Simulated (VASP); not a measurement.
# Sb2O: results and run times by method

The system is a crystal of composition Sb2O. A run at the r²SCAN level (6 atoms, 8×8×4 k mesh) finished in 15 min in VASP, with 1 MPI rank on an Intel Xeon.

Cell: 6 atoms, space group Cc, edges of 4.749, 4.749 and 8.361 Å, angles of 98.7°, 98.7° and 119.4°, 26.14 Å³ per atom. Single points with forces, stress and fields on a grid, computed with VASP 6.6.1. Settings: an 8×8×4 k mesh; no spin polarisation.
- PBE (plane waves to 600 eV with PAW (O, Sb)): 4.7 min with 1 MPI rank on an AMD EPYC (Zen 5); no gap, pressure −0.1 GPa, largest force 0.040 eV/Å
- r²SCAN (plane waves to 660 eV with PAW (O, Sb)): 15 min with 1 MPI rank on an Intel Xeon; no gap, pressure −2.0 GPa, largest force 0.400 eV/Å

No cost ratio is given, since the runs differ in hardware and settings. The time of r²SCAN includes a first step with PBE, which took 4.5 min.

Each step of the r²SCAN run was launched with `mpirun -np 1 vasp_std > vasp.out`.

Each time is the wall time of a single run on a host shared with other jobs, which makes it rough. Results belong to these settings; their convergence is not shown here.
